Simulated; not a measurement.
# How long does CCSDT(Q) take for BGeSiH?

BGeSiH has 4 atoms, and is taken here as neutral and with spin multiplicity 5, which need not be its ground state. A run at the CCSDT(Q)/cc-pVTZ level (121 basis functions) needed 70 s, on one NVIDIA H100 GPU and 2 threads of an AMD EPYC 7R13 (Zen 3). Every run below took under five minutes.

Neighbour distances include: Ge–Si 2.53 Å, B–Ge 2.01 Å, B–Si 1.92 Å, Ge–H 1.77 Å. Single points, computed with an electronic-structure code. Settings: cc-pVTZ (121 functions); unrestricted.

| Method | Energy (hartree) | Correlation energy (hartree) | Wall time | Hardware | Notes |
| --- | --- | --- | --- | --- | --- |
| PBE | −2391.26588 | – | 18 s | 1 × NVIDIA H100 + 2 threads, AMD EPYC 7R13 (Zen 3) |  |
| r²SCAN | −2391.71953 | – | 23 s | 1 × NVIDIA H100 + 2 threads, AMD EPYC 7R13 (Zen 3) |  |
| HF | −2389.41238 | – | 26 s | 1 thread, AMD EPYC 7R13 (Zen 3) |  |
| B3LYP | −2391.82483 | – | 16 s | 1 × NVIDIA H100 + 2 threads, AMD EPYC 7R13 (Zen 3) |  |
| PBE0 | −2391.34699 | – | 18 s | 1 × NVIDIA H100 + 2 threads, AMD EPYC 7R13 (Zen 3) |  |
| ωB97M-V | −2391.60610 | – | 24 s | 1 × NVIDIA H100 + 2 threads, AMD EPYC 7R13 (Zen 3) |  |
| B2PLYP | −2391.19495 | – | 12 s | 1 × NVIDIA H100 + 2 threads, AMD EPYC 7R13 (Zen 3) | 20 frozen orbitals |
| RPA@PBE | −2389.85752 | −0.48868 | 23 s | 1 × NVIDIA H100 + 2 threads, AMD EPYC 7R13 (Zen 3) | 20 frozen orbitals |
| CCSD(T) | −2389.70521 | −0.29280 | 27 s | 1 × NVIDIA H100 + 2 threads, AMD EPYC 7R13 (Zen 3) | 20 frozen orbitals |
| CCSDT(Q) | −2389.70917 | −0.29675 | 70 s | 1 × NVIDIA H100 + 2 threads, AMD EPYC 7R13 (Zen 3) | 20 frozen orbitals |

No ratio to PBE is drawn for the higher levels, because of searches for a lower state. CCSDT(Q) lies 3.96 millihartree below CCSD(T).

The CCSDT(Q) run was launched with `dft run in.yaml --threads 2 --pin off --events-out ev --progress --plain --max-ram 24576MiB --backend cuda --devices 0, --max-vram 18GiB`.

Times are wall-clock times, each measured once on a host shared with other jobs, which makes it rough. Other jobs may have used the GPU too. The times of the program are those of a development build of December 2026. Unless noted, its times include a search for a lower state from other starts. The results hold for the settings shown, and need not be converged.
